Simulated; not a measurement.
# Zr32BO64: results and run times by method

The system is a supercell of composition Zr32BO64 with a charge of +3 per cell. A run at the HSE06 level (97 atoms, 1×1×1 k mesh) finished in 2.5 min, on 8 threads of an Arm Neoverse V2, building on an earlier run. Every run below took under five minutes.

Cell: 97 atoms, edges of 10.241, 10.241 and 10.568 Å, angles of 90°, 11.43 Å³ per atom. Single points with forces, computed with an electronic-structure code. Settings: a 1×1×1 k mesh; no spin polarisation. Hardware for each run: 8 threads of an Arm Neoverse V2.
- PBE (plane waves to 420 eV with PAW (an earlier set); started from an earlier run): 4.7 s; gap 4.04 eV, largest force 0.020 eV/Å
- r²SCAN (plane waves to 500 eV with PAW (an earlier set)): 17 s; gap 4.52 eV, largest force 0.232 eV/Å
- HSE06 (plane waves to 420 eV with PAW (an earlier set); started from an earlier run; also populations and analysis of states): 2.5 min; gap 5.66 eV, largest force 0.368 eV/Å

No ratio to PBE is drawn for r²SCAN or HSE06, since the runs differ in settings. From PBE to HSE06 the gap goes from 4.04 to 5.66 eV.

The HSE06 run was launched with `dft run input.yaml --threads 8 --pin off --max-ram 19783MiB --backend cpu --events-out ev --progress --plain --runs-dir out`.

Times are wall-clock times, each measured once on a shared host, where other jobs can slow it. The times of the program are those of a development build of December 2026. Gaps lie between the cell's highest filled and lowest empty level on the k mesh. Results belong to these settings; their convergence is not shown here.
